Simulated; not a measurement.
CaBO at 2 levels of theory: results, times and hardware

CaBO (SMILES O=[B][Ca]) has 3 atoms, and is taken here as neutral and with spin multiplicity 2. A run at the CCSD(T)/def2-TZVPP level (98 basis functions) needed 16 s, on 1 thread of an Intel Xeon Platinum 8259CL (Cascade Lake).

Neighbour distances: Ca–B 2.57 Å, B–O 1.21 Å. Single points, computed with an electronic-structure code. Settings: unrestricted. Hardware for each run: 1 thread of an Intel Xeon Platinum 8259CL (Cascade Lake).

Method   Basis                       Energy (hartree)  Correlation energy (hartree)  Dipole (D)  Wall time  Notes
PBE0     def2-TZVPD (113 functions)  −777.42187        –                             6.38        17 s       also forces
CCSD(T)  def2-TZVPP (98 functions)   −776.93479        −0.54871                      –           16 s       7 frozen orbitals

No ratio is drawn from the two times, since the runs differ in settings.

The CCSD(T)/def2-TZVPP run was launched with:
    dft run input.yaml --threads 1 --pin off --max-ram 2610MiB --events-out events.jsonl --progress --plain --runs-dir runs

Times are wall-clock times, each measured once on a shared host, where other jobs can slow it. The program was a development build of December 2026, and later builds may differ in speed. Unless noted, its times include a search for a lower state from other starts. The results hold for the settings shown, and need not be converged.
